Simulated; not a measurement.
# What PBE and r²SCAN cost for Hf2O3

The system is a crystal of composition Hf2O3. A run at the r²SCAN level (5 atoms, 10×10×6 k mesh) finished in 21 s, on 1 thread of an Intel Xeon 6975P-C (Granite Rapids). Every run below took under five minutes.

Cell: 5 atoms, space group P-4m2, edges of 3.569, 3.569 and 5.050 Å, angles of 90°, 12.87 Å³ per atom. Single points with forces and stress, run with an electronic-structure code. Settings: a 10×10×6 k mesh; no spin polarisation. Hardware for each run: 1 thread of an Intel Xeon 6975P-C (Granite Rapids).
- PBE (plane waves to 420 eV with PAW; also bands on a path, DOS, Bader charges and populations): 71 s; no gap, pressure 0.0 GPa, largest force 0.003 eV/Å
- r²SCAN (plane waves to 500 eV with PAW): 21 s; no gap, pressure −4.7 GPa, largest force 0.123 eV/Å

No cost ratio is given, since the runs differ in settings.

The r²SCAN run was launched with `dft run input.yaml --threads 1 --pin off --max-ram 2560MiB --backend cpu --events-out ev --progress --plain --runs-dir out`.

Each time is the wall time of a single run on a shared host, where other jobs can slow it. The program was a development build of December 2026, and later builds may differ in speed. Results belong to these settings; their convergence is not shown here.
